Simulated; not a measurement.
# What PBE and r²SCAN cost for TaMo30

The system is a supercell of composition TaMo30. A run at the r²SCAN level (31 atoms, 2×2×2 k mesh) took 8.9 s, on 8 threads of an AMD EPYC 9R45 (Zen 5). Every run below took under a minute.

Cell: 31 atoms, edges of 8.942 Å, angles of 60°, 16.31 Å³ per atom. Single points with forces, run with an electronic-structure code. Settings: no spin polarisation. Each one ran with 8 threads of an AMD EPYC 9R45 (Zen 5).

| Method | Basis | k mesh | Gap (eV) | Largest force (eV/Å) | Wall time |
| --- | --- | --- | --- | --- | --- |
| PBE | PAW (an earlier set), 420 eV | 4×4×4 | none | 0.323 | 30 s |
| r²SCAN | PAW (an earlier set), 500 eV | 2×2×2 | none | 0.052 | 8.9 s |

No cost ratio is given, since the runs differ in settings.

The r²SCAN run was launched with `dft run input.yaml --threads 8 --pin off --max-ram 18841MiB --backend cpu --events-out ev --progress --plain --runs-dir out`.

Each time is the wall time of a single run on a shared host, where other jobs can slow it. The times of the program are those of a development build of December 2026. The results hold for the settings shown, and need not be converged.
